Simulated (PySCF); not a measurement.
# What KT3 and PBE0 cost for C5H3F3S

C5H3F3S (SMILES C#CC(=C)SC(F)(F)F) has 12 atoms, and is taken here as neutral and with spin multiplicity 1. An NMR calculation at the PBE0/pcSseg-1 level (175 basis functions) took 21 s in PySCF, on 1 thread of an Arm Neoverse V1. Every run below took under a minute.

Neighbour distances: C–S 1.80 to 1.83 Å, C–F 1.33 Å, C–C 1.20 to 1.41 Å, C–H 1.05 to 1.08 Å. NMR calculations, computed with PySCF 2.14.0 (with in-house routines). Settings: density fitting. Each run used 1 thread of an Arm Neoverse V1.

| Method | Basis | Mean C shielding (ppm) | Mean H shielding (ppm) | HOMO–LUMO gap (eV) | Wall time | Notes |
| --- | --- | --- | --- | --- | --- | --- |
| KT3 | 6-31++G** (184 functions) | 94.4 | 26.99 | 3.82 | 38 s |  |
| PBE0 | pcSseg-1 (175 functions) | 70.1 | 26.55 | 5.80 | 21 s | also field gradients |

No cost ratio is given, since the runs differ in settings.

Each time is the wall time of a single run on a shared host, where other jobs can slow it. The results hold for the settings shown, and need not be converged.
